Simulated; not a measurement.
# The cost of calculations on Al2H2O2F4

Al2H2O2F4 has 10 atoms, and is taken here as neutral and with spin multiplicity 3, which need not be its ground state. A run at the revPBE0/def2-TZVPP level (298 basis functions) finished in 81 s, on 4 threads of an Arm Neoverse V2. Every run below took under five minutes.

Neighbour distances: Al–Al 2.75 Å, Al–F 1.64 Å, Al–O 1.82 Å, O–H 0.96 Å. Single points, computed with an electronic-structure code. Each one ran with 4 threads of an Arm Neoverse V2.
- revPBE0 (def2-TZVPP, 298 functions; unrestricted; also forces): 81 s; energy −1035.97117 hartree, dipole 2.57 D
- BCCD(T) (STO-3G, 50 functions; 16 frozen orbitals; restricted open-shell; scalar-relativistic): 32 s; energy −1020.29720 hartree, correlation energy −0.20494 hartree

No cost ratio is given, since the runs differ in settings.

The revPBE0/def2-TZVPP run was launched with `dft run in.yaml --threads 4 --pin off --events-out ev --progress --plain --max-ram 11315MiB`.

Each time is the wall time of a single run on a shared host, where other jobs can slow it. The program was a development build of December 2026, and later builds may differ in speed. Unless noted, its times include a search for a lower state from other starts. The results hold for the settings shown, and need not be converged.
